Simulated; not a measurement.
# How long does CCSD(T) take for CH6FNSn?

CH6FNSn (SMILES N[CH](F)[SnH3]) has 10 atoms, and is taken here as neutral and with spin multiplicity 1. A run at the CCSD(T)/def2-TZVPP level (227 basis functions) needed 2.4 min, on 4 threads of an Arm Neoverse V2. Every run below took under five minutes.

Neighbour distances include: Sn–C 2.18 Å, C–F 1.42 Å, C–N 1.40 Å, Sn–H 1.70 to 1.71 Å. Single points, computed with an electronic-structure code. Settings: core potential. Each run used 4 threads of an Arm Neoverse V2.

| Method | Basis | Energy (hartree) | Correlation energy (hartree) | HOMO–LUMO gap (eV) | Dipole (D) | Wall time | Notes |
| --- | --- | --- | --- | --- | --- | --- | --- |
| PBE-D4 | def2-TZVPP (227 functions) | −410.44161 | – | 5.83 | 1.24 | 2.0 s | also forces |
| r²SCAN-D4 | def2-TZVPP (227 functions) | −410.64233 | – | 6.52 | 1.23 | 3.8 s | also forces |
| B3LYP-D4 | def2-TZVPP (227 functions) | −410.74903 | – | 7.45 | 1.21 | 3.5 s | also forces |
| PBE0-D4 | def2-TZVPP (227 functions) | −410.45985 | – | 7.91 | – | 2.3 s |  |
| ωB97X-V | def2-TZVPP (227 functions) | −410.57930 | – | 11.98 | – | 6.0 s |  |
| B2PLYP | def2-TZVPP (227 functions) | −410.30986 | – | – | – | 4.3 s | 7 frozen orbitals |
| MP2 | def2-QZVPP (433 functions) | −409.88976 | −1.23823 | – | – | 15 s | 7 frozen orbitals |
| CCSD(T) | def2-TZVPP (227 functions) | −409.67326 | −1.03236 | – | – | 2.4 min | 7 frozen orbitals |

At the same numerical settings on the same kind of machine, r²SCAN-D4/def2-TZVPP took about 1.8 times as long as PBE-D4/def2-TZVPP, and B3LYP-D4/def2-TZVPP about 1.7 times. No ratio to PBE-D4/def2-TZVPP is drawn for the other higher levels, since the runs differ in settings.

The CCSD(T)/def2-TZVPP run was launched with `dft run in.yaml --threads 4 --pin off --events-out ev --progress --plain --max-ram 10444MiB`.

Each time is the wall time of a single run on a shared host, where other jobs can slow it. The program was a development build of December 2026, and later builds may differ in speed. Unless noted, its times include a search for a lower state from other starts. The results hold for the settings shown, and need not be converged.
